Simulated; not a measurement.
# How long does r²SCAN take for TlAlS2?

The system is a crystal of composition TlAlS2. A run at the r²SCAN level (8 atoms, 8×8×2 k mesh) needed 16 s, on 2 threads of an Arm Neoverse V1.

Cell: 8 atoms, space group P4/nmm, edges of 3.710, 3.710 and 12.917 Å, angles of 90°, 22.23 Å³ per atom. Single points with forces, stress and bands on a path, run with an electronic-structure code. Settings: an 8×8×2 k mesh; no spin polarisation. Each one ran with 2 threads of an Arm Neoverse V1.
- PBE (plane waves to 420 eV with PAW): 6.8 s; gap 1.37 eV, pressure 1.3 GPa, largest force 0.179 eV/Å
- r²SCAN (plane waves to 500 eV with PAW): 16 s; gap 1.71 eV, pressure 0.0 GPa, largest force 0.001 eV/Å

No ratio is drawn from the two times, since the runs differ in settings.

The r²SCAN run was launched with `dft run input.yaml --threads 2 --pin off --max-ram 3686MiB --backend cpu --events-out ev --progress --plain --runs-dir out`.

Each time is the wall time of a single run on a host shared with other jobs, which makes it rough. The program was a development build of December 2026, and later builds may differ in speed. Gaps are read on the k mesh, which can miss the band edges. The results hold for the settings shown, and need not be converged.
